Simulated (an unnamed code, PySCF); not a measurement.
TiN4H8: results and run times by method

TiN4H8 (SMILES [NH2][Ti]([NH2])([NH2])[NH2]) has 13 atoms, and is taken here as neutral and with spin multiplicity 1. A run at the CCSD(T)/def2-TZVPP level (300 basis functions) took 9.0 s in the unnamed code, on one NVIDIA H100 GPU and 2 threads of an AMD EPYC 7R13 (Zen 3).

Neighbour distances: Ti–N 1.89 Å, N–H 1.01 Å. Single points, run with the unnamed code. Each one ran with one NVIDIA H100 GPU and 2 threads of an AMD EPYC 7R13 (Zen 3).

Method     Basis                       Energy (hartree)  Correlation energy (hartree)  HOMO–LUMO gap (eV)  Dipole (D)  Wall time  Notes
BLYP-D4    def2-TZVPP (300 functions)  −1073.51730       –                             3.71                –           4.2 s
revPBE-D4  def2-TZVPP (300 functions)  −1073.39727       –                             3.76                –           3.1 s
B97M-V     def2-TZVPP (300 functions)  −1073.27595       –                             4.19                –           6.5 s
r²SCAN-D4  def2-TZVPP (300 functions)  −1073.38534       –                             4.15                0.01        6.5 s      also forces
HSE06-D4   def2-TZVPP (300 functions)  −1073.04803       –                             5.37                –           4.1 s
PBE0-D4    def2-TZVPP (300 functions)  −1073.06849       –                             6.16                –           4.5 s
ωB97X-V    def2-TZVPP (300 functions)  −1073.31910       –                             10.86               –           6.0 s
PBE-QIDH   def2-TZVPP (300 functions)  −1072.91374       –                             –                   –           4.3 s      9 frozen orbitals
MP2        def2-QZVPP (561 functions)  −1072.50893       −1.41179                      –                   –           5.5 s      9 frozen orbitals
RPA@PBE    def2-TZVPP (300 functions)  −1073.03613       −2.07196                      –                   –           4.5 s      9 frozen orbitals
CCSD(T)    def2-TZVPP (300 functions)  −1072.47408       −1.40338                      –                   –           9.0 s      9 frozen orbitals

No ratio to BLYP-D4/def2-TZVPP is drawn for the higher levels, because of different settings or a GPU on a shared host. A busy host probably lengthened these runs.

Neighbour distances: Ti–N 1.89 Å, N–H 1.01 Å. Single points, run with PySCF 2.14.0. Settings: density fitting. Each run used 2 threads of an Intel Xeon 6975P-C (Granite Rapids).

Method     Basis                       Energy (hartree)  Correlation energy (hartree)  HOMO–LUMO gap (eV)  Notes
PBE-D4     def2-TZVPP (300 functions)  −1073.05899       –                             3.74
r²SCAN-D4  def2-TZVPP (300 functions)  −1073.38557       –                             4.15
ωB97M-V    def2-TZVPP (300 functions)  −1073.36364       –                             10.47
B2PLYP     def2-TZVPP (300 functions)  −1073.18843       –                             –                   9 frozen orbitals
MP2        def2-TZVPP (300 functions)  −1072.38413       −1.31348                      –                   9 frozen orbitals
CCSD(T)    def2-SVP (127 functions)    −1071.75687       −1.08816                      –                   9 frozen orbitals

The CCSD(T)/def2-TZVPP run was launched with:
    dft run in.yaml --threads 2 --pin off --events-out ev --progress --plain --max-ram 22528MiB --backend cuda --devices 0, --max-vram 18GiB

Times are wall-clock times, each measured once on a host shared with other jobs, which makes it rough. Other jobs may have used the GPU too. The times of the unnamed code are those of a development build of December 2026. Unless noted, its times include a search for a lower state from other starts. The results hold for the settings shown, and need not be converged.
